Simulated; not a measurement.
# Timings for C5H5ClO: r²SCAN, CCSD(T) and more

C5H5ClO (SMILES Cc1coc(Cl)c1) has 12 atoms, and is taken here as neutral and with spin multiplicity 1. A run at the CCSD(T)/def2-SVP level (127 basis functions) finished in 49 s, on 2 threads of an Intel Xeon at 2.5 GHz (Skylake/Cascade Lake). Every run below took under a minute.

Neighbour distances: C–Cl 1.70 Å, C–O 1.34 to 1.36 Å, C–C 1.36 to 1.49 Å, C–H 1.09 to 1.10 Å. Single points, run with an electronic-structure code. Hardware for each run: 2 threads of an Intel Xeon at 2.5 GHz (Skylake/Cascade Lake).

| Method | Basis | Energy (hartree) | Correlation energy (hartree) | Wall time | Notes |
| --- | --- | --- | --- | --- | --- |
| MP2 | def2-TZVPP (298 functions) | −727.91524 | −1.22372 | 34 s | 11 frozen orbitals |
| CCSD(T) | def2-SVP (127 functions) | −727.29159 | −1.06160 | 49 s | 11 frozen orbitals |

No ratio is drawn from the two times, since the runs differ in settings.

Another geometry was used too. Neighbour distances: C–Cl 1.70 Å, C–O 1.34 to 1.35 Å, C–C 1.36 to 1.49 Å, C–H 1.07 to 1.09 Å. Single point, run with an electronic-structure code. Settings: def2-SVP (127 functions); no search from other starts. r²SCAN-D4 took 4.2 s on 2 threads of an Intel Xeon at 2.5 GHz (Skylake/Cascade Lake). Result: energy −728.41666 hartree, HOMO–LUMO gap 5.03 eV.

The CCSD(T)/def2-SVP run was launched with `dft run input.yaml --threads 2 --pin off --max-ram 5220MiB --events-out events.jsonl --progress --plain --runs-dir runs`.

Each time is the wall time of a single run on a host shared with other jobs, which makes it rough. The times of the program are those of a development build of December 2026. Unless noted, its times include a search for a lower state from other starts. Results belong to these settings; their convergence is not shown here.
